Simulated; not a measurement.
# Timings for FeCd15Si16P32: PBEsol and HSE06

The system is a supercell of composition FeCd15Si16P32. A run at the HSE06 level (64 atoms, 1×1×1 shifted k mesh) finished in 24 s, on one NVIDIA GB200 GPU and 8 threads of an Arm Neoverse V2.

Cell: 64 atoms, edges of 11.289, 11.289 and 10.501 Å, angles of 90°, 20.91 Å³ per atom. Single point with forces, populations and analysis of states, run with an electronic-structure code. Settings: plane waves to 420 eV with PAW; a 1×1×1 shifted k mesh; no spin polarisation; symmetry off. HSE06 took 24 s on one NVIDIA GB200 GPU and 8 threads of an Arm Neoverse V2. Result: gap 1.74 eV, largest force 1.148 eV/Å.

The forces show that the atoms are well away from equilibrium.

Starting cell: 64 atoms, edges of 11.289, 11.289 and 10.501 Å, angles of 90°, 20.91 Å³ per atom. Its atoms' positions may differ from those above. Relaxation of the atoms, computed with an electronic-structure code. Further output: populations. Settings: plane waves to 420 eV with PAW; a 1×1×1 shifted k mesh; spin-polarised; symmetry off. PBEsol took 13 s on one NVIDIA GB300 GPU and 8 threads of an Arm Neoverse V2. Result: gap 0.13 eV, net moment 4.00 μB.

The HSE06 run was launched with `dft run in.yaml --threads 8 --pin off --max-ram 118750MiB --runs-dir r --events-out ev --progress --plain --backend cuda --devices 0, --max-vram 170GiB`.

Times are wall-clock times, each measured once on a shared host, where other jobs can slow it. Other jobs may have used the GPU too. The program was a development build of December 2026, and later builds may differ in speed. With spin, its times can include a search for a lower state. Gaps lie between the cell's highest filled and lowest empty level on the k mesh. The results hold for the settings shown, and need not be converged.
